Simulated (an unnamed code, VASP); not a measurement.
# What PBE and G₀W₀@PBE cost for Mg2SO

The system is a crystal of composition Mg2SO. A run at the G₀W₀@PBE level (4 atoms, 4×4×4 k mesh) finished in 2.6 min in the unnamed code, on 2 threads of an Intel Xeon Platinum 8223CL (Skylake/Cascade Lake).

Cell: 4 atoms, space group P4/mmm, edges of 3.408, 3.408 and 4.761 Å, angles of 90°, 13.83 Å³ per atom. Single points, run with the unnamed code. Settings: no spin polarisation.

| Method | Basis | k mesh | Gap (eV) | Pressure (GPa) | Correlation energy (eV/atom) | Wall time | Hardware | Notes |
| --- | --- | --- | --- | --- | --- | --- | --- | --- |
| PBE | PAW, 420 eV | 8×8×6 | 3.19 | 2.4 | – | 1.8 s | 2 threads, Arm Neoverse V2 | also forces, stress and bands on a path |
| r²SCAN | PAW, 500 eV | 6×6×4 | 3.97 | 0.0 | – | 1.9 s | 4 threads, Arm Neoverse V1 | also forces and stress |
| HSE06 | PAW, 420 eV | 4×4×4 | 4.52 | −0.2 | – | 8.2 s | 4 threads, Intel Xeon 6975P-C (Granite Rapids) | also forces, stress and bands on a path |
| RPA@PBE | norm-conserving potentials, 1240 eV | 4×4×4 | – | – | −10.712 | 17 min | 1 × NVIDIA H100 + 2 threads, AMD EPYC 7R13 (Zen 3) | response to 290 eV, extrapolated |
| G₀W₀@HSE06 | PAW, 420 eV | 4×4×4 | 5.34 | – | – | 1.9 min | 2 threads, Intel Xeon Platinum 8223CL (Skylake/Cascade Lake) | 208 empty bands; screening to 140 eV; contour deformation |
| G₀W₀@LDA | PAW, 420 eV | 4×4×4 | 4.64 | – | – | 45 s | 2 threads, Intel Xeon Platinum 8223CL (Skylake/Cascade Lake) | 208 empty bands; screening to 140 eV; contour deformation |
| G₀W₀@PBE | PAW, 420 eV | 4×4×4 | 4.74 | – | – | 2.6 min | 2 threads, Intel Xeon Platinum 8223CL (Skylake/Cascade Lake) | 382 empty bands; screening to 210 eV; contour deformation |

No ratio to PBE is drawn for the higher levels, since the runs differ in hardware and settings. The 5.34 eV of G₀W₀@HSE06 is a quasiparticle gap; its starting point has 4.52 eV.

The cell is the same as above. Single points, run with VASP 6.6.1. Settings: a 4×4×4 k mesh; no spin polarisation.

| Method | Basis | Gap (eV) | Pressure (GPa) | Notes |
| --- | --- | --- | --- | --- |
| PBE | PAW (Mg, O, S), 600 eV | 3.17 | 2.1 | also forces, stress and fields on a grid |
| r²SCAN | PAW (Mg, O, S), 660 eV | 3.95 | −0.5 | also forces, stress and fields on a grid |
| HSE06 | PAW (Mg, O, S), 520 eV | 4.47 | −0.5 | also forces, stress and fields on a grid |
| G₀W₀@PBE | PAW (Mg_GW, O_GW, S_GW), 500 eV | 4.72 | – | 216 bands; screening to 140 eV; PRECFOCK = Fast |

The 4.72 eV of G₀W₀@PBE is a quasiparticle gap; its starting point has 3.16 eV.

Starting cell: 4 atoms, space group P4/mmm, edges of 3.435, 3.435 and 4.800 Å, angles of 90°, 14.16 Å³ per atom. Relaxation of cell and atoms, run with VASP 6.6.1. Settings: plane waves to 600 eV with PAW (Mg, O, S); a 6×6×6 k mesh; no spin polarisation. r²SCAN result: relaxed volume 13.75 Å³/atom, gap 3.99 eV.

The G₀W₀@PBE (unnamed code) run was launched with `dft run input.yaml --threads 2 --pin off --max-ram 3686MiB --backend cpu --events-out ev --progress --plain --runs-dir out`.

Each time is the wall time of a single run on a shared host, where other jobs can slow it. Other jobs may have used the GPU too. The unnamed code was a development build of December 2026, and later builds may differ in speed. Gaps are read on the k mesh, which can miss the band edges. Results belong to these settings; their convergence is not shown here.
